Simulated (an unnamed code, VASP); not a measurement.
# How long does HSE06 take for K8Mg7CdF24?

The system is a supercell of composition K8Mg7CdF24 with a charge of −1 per cell. A run at the HSE06 level (40 atoms, 1×1×1 shifted k mesh) took 5.8 min in VASP, with 4 MPI ranks on an Intel Xeon Platinum 8488C (Sapphire Rapids).

Cell: 40 atoms, edges of 7.983 Å, angles of 90°, 12.72 Å³ per atom. Single points with forces, stress and populations, computed with VASP 6.6.1. Settings: plane waves to 520 eV with PAW (Cd, F, K_sv, Mg); a 1×1×1 shifted k mesh; spin-polarised; symmetry off.
- PBEsol: 32 min with 1 MPI rank on an Intel Xeon Platinum 8259CL (Cascade Lake); largest force 0.092 eV/Å, net moment 1.00 μB
- HSE06 (PRECFOCK = Fast; also fields on a grid): 5.8 min with 4 MPI ranks on an Intel Xeon Platinum 8488C (Sapphire Rapids); largest force 0.270 eV/Å, net moment 1.00 μB

No cost ratio is given, since the runs differ in hardware and settings. The time of HSE06 includes a first step with PBE, which took 58 s.

The cell is the same as above. Single points with forces, populations and analysis of states, computed with the unnamed code. Settings: a 1×1×1 shifted k mesh; spin-polarised; symmetry off. Each run used 7 threads of an Arm Neoverse V2.
- r²SCAN (plane waves to 500 eV with PAW): gap 1.11 eV, largest force 0.194 eV/Å, net moment 1.00 μB
- HSE06 (plane waves to 420 eV with PAW): gap 1.75 eV, largest force 0.225 eV/Å, net moment 1.00 μB

Each step of the HSE06 (VASP) run was launched with `mpirun -np 4 vasp_std > vasp.out`.

Each time is the wall time of a single run on a shared host, where other jobs can slow it. Gaps lie between the cell's highest filled and lowest empty level on the k mesh. The 1×1×1 mesh is coarse, and a denser one would cost more. The results hold for the settings shown, and need not be converged.
